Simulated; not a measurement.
# Timings for TmGa3: LDA, PBEsol0 and more

The system is a crystal of composition TmGa3. A run at the PBEsol0 level (4 atoms, 4×4×4 k mesh) took 96 s, on 2 threads of an AMD EPYC 9R45 (Zen 5).

Cell: 4 atoms, space group Pm-3m, edges of 4.188 Å, angles of 90°, 18.36 Å³ per atom. Single points with forces and stress, computed with an electronic-structure code. Settings: spin-polarised.

| Method | Basis | k mesh | Gap (eV) | Pressure (GPa) | Net moment (μB) | Wall time | Hardware | Notes |
| --- | --- | --- | --- | --- | --- | --- | --- | --- |
| LDA | all-electron LAPW | 7×7×7 | none | −4.3 | 1.08 | 23 s | 4 threads, Arm Neoverse V2 | also bands on a path |
| PBEsol | all-electron LAPW | 7×7×7 | none | −1.4 | 1.16 | 75 s | 4 threads, Arm Neoverse V2 | also bands on a path |
| r²SCAN | all-electron LAPW | 7×7×7 | none | 0.5 | 1.64 | 5.2 min | 4 threads, Arm Neoverse V2 | also bands on a path |
| PBEsol0 | PAW, 420 eV | 4×4×4 | none | −0.4 | 1.09 | 96 s | 2 threads, AMD EPYC 9R45 (Zen 5) |  |

No ratio to LDA is drawn for r²SCAN or PBEsol0, because of different hardware or settings or possibly different states.

The PBEsol0 run was launched with `dft run input.yaml --threads 2 --pin off --max-ram 5632MiB --backend cpu --events-out ev --progress --plain --runs-dir out`.

Times are wall-clock times, each measured once on a host shared with other jobs, which makes it rough. The times of the program are those of a development build of December 2026. With spin, its times can include a search for a lower state. Some runs may not have reached the lowest state. The results hold for the settings shown, and need not be converged.
